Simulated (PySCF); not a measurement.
# How long does B3LYP take for Pb2Bi?

Pb2Bi has 3 atoms, and is taken here as neutral and with spin multiplicity 2. A run at the B3LYP level (78 basis functions) finished in 4.9 s in PySCF, on 2 threads of an Arm Neoverse V1, building on an earlier run.

Neighbour distances: Pb–Bi 2.71 Å, Pb–Pb 2.88 Å. Single points with forces, computed with PySCF 2.14.0. Settings: Pb def2-SVP with ECP60, Bi def2-SVP with ECP60 (78 functions); unrestricted; density fitting; started from an earlier run. Each run used 2 threads of an Arm Neoverse V1.
- B3LYP: 4.9 s; energy −600.61358 hartree, dipole 2.23 D
- PBE0: 5.1 s; energy −600.40388 hartree, dipole 2.14 D
- TPSSh: 6.3 s; energy −600.21762 hartree, dipole 2.27 D

No ratio to B3LYP is drawn for PBE0 or TPSSh, because of a start from an earlier run. ⟨S²⟩ of the unrestricted determinant reaches 1.27, against 0.75 for a pure spin state.

The B3LYP run was launched with `OMP_NUM_THREADS=2 python run.py`.

Times are wall-clock times, each measured once on a host shared with other jobs, which makes it rough. The results hold for the settings shown, and need not be converged.
